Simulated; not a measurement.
# How long does CCSD(T) take for B2SiH3F?

B2SiH3F has 7 atoms, and is taken here as neutral and with spin multiplicity 1. A run at the CCSD(T)/def2-TZVPP level (177 basis functions) took 30 s, on 2 threads of an Arm Neoverse V1. Every run below took under a minute.

Neighbour distances include: B–Si 1.86 Å, B–F 1.27 Å, B–B 1.54 Å, Si–H 1.49 Å. Single points, run with an electronic-structure code. Hardware for each run: 2 threads of an Arm Neoverse V1.

| Method | Basis | Energy (hartree) | Correlation energy (hartree) | HOMO–LUMO gap (eV) | Dipole (D) | Wall time | Notes |
| --- | --- | --- | --- | --- | --- | --- | --- |
| LDA | def2-TZVPP (177 functions) | −438.50518 | – | 2.88 | – | 1.6 s |  |
| BLYP-D4 | def2-TZVPP (177 functions) | −440.85508 | – | 2.88 | – | 1.8 s |  |
| B97M-V | def2-TZVPP (177 functions) | −440.79572 | – | 3.23 | – | 7.0 s |  |
| r²SCAN-D4 | def2-TZVPP (177 functions) | −440.77630 | – | 3.23 | 0.99 | 3.8 s | also forces |
| BHLYP-D4 | def2-TZVPP (177 functions) | −440.81536 | – | 6.06 | – | 2.4 s |  |
| HSE06-D4 | def2-TZVPP (177 functions) | −440.57379 | – | 3.77 | – | 2.7 s |  |
| PBE0-D4 | def2-TZVPP (177 functions) | −440.58814 | – | 4.53 | – | 2.8 s |  |
| PBE-QIDH | def2-TZVPP (177 functions) | −440.47124 | – | – | – | 4.9 s | 8 frozen orbitals |
| MP2 | def2-QZVPP (331 functions) | −440.13842 | −0.61243 | – | – | 14 s | 8 frozen orbitals |
| RPA@PBE | def2-TZVPP (177 functions) | −440.41964 | −0.95755 | – | – | 4.6 s | 8 frozen orbitals |
| CCSD(T) | def2-TZVPP (177 functions) | −440.13531 | −0.62480 | – | – | 30 s | 8 frozen orbitals |

With matching settings and hardware, PBE-QIDH/def2-TZVPP took about 3.0 times as long as LDA/def2-TZVPP, RPA@PBE/def2-TZVPP about 2.8 times and CCSD(T)/def2-TZVPP about 18 times. No ratio to LDA/def2-TZVPP is drawn for r²SCAN-D4/def2-TZVPP or MP2/def2-QZVPP, since the runs differ in settings.

The CCSD(T)/def2-TZVPP run was launched with `dft run in.yaml --threads 2 --pin off --events-out ev --progress --plain --max-ram 4352MiB`.

Times are wall-clock times, each measured once on a host shared with other jobs, which makes it rough. The program was a development build of December 2026, and later builds may differ in speed. Unless noted, its times include a search for a lower state from other starts. The results hold for the settings shown, and need not be converged.
